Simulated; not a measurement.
# Timings for CH3ClFSi: PBE, CCSD(T) and more

CH3ClFSi has 7 atoms, and is taken here with a charge of +1 and with spin multiplicity 1. A run at the CCSD(T)/def2-TZVPP level (188 basis functions) finished in 70 s, on 2 threads of an Arm Neoverse V1. Every run below took under five minutes.

Neighbour distances: C–Cl 1.56 Å, Si–C 1.71 Å, Si–H 1.47 Å, F–H 0.93 Å. No bond of normal length joins HF and CH2ClSi, which come within 2.65 Å. Single points, computed with an electronic-structure code. Settings: def2-TZVPP (188 functions). Hardware for each run: 2 threads of an Arm Neoverse V1.

| Method | Energy (hartree) | Correlation energy (hartree) | HOMO–LUMO gap (eV) | Wall time | Notes |
| --- | --- | --- | --- | --- | --- |
| PBE-D4 | −888.63124 | – | – | 2.8 s |  |
| r²SCAN-D4 | −888.98297 | – | – | 5.0 s |  |
| B3LYP-D4 | −889.15294 | – | – | 3.0 s |  |
| PBE0-D4 | −888.68860 | – | 2.85 | 3.6 s |  |
| ωB97M-V | −889.01710 | – | – | 11 s |  |
| CCSD(T) | −887.93693 | −0.77247 | – | 70 s | 12 frozen orbitals |

At the same numerical settings on the same kind of machine, r²SCAN-D4 took about 1.8 times as long as PBE-D4, ωB97M-V about 3.8 times and CCSD(T) about 25 times.

The CCSD(T) run was launched with `dft run in.yaml --threads 2 --pin off --events-out ev --progress --plain --max-ram 4352MiB`.

Each time is the wall time of a single run on a host shared with other jobs, which makes it rough. The times of the program are those of a development build of December 2026. Unless noted, its times include a search for a lower state from other starts. Results belong to these settings; their convergence is not shown here.
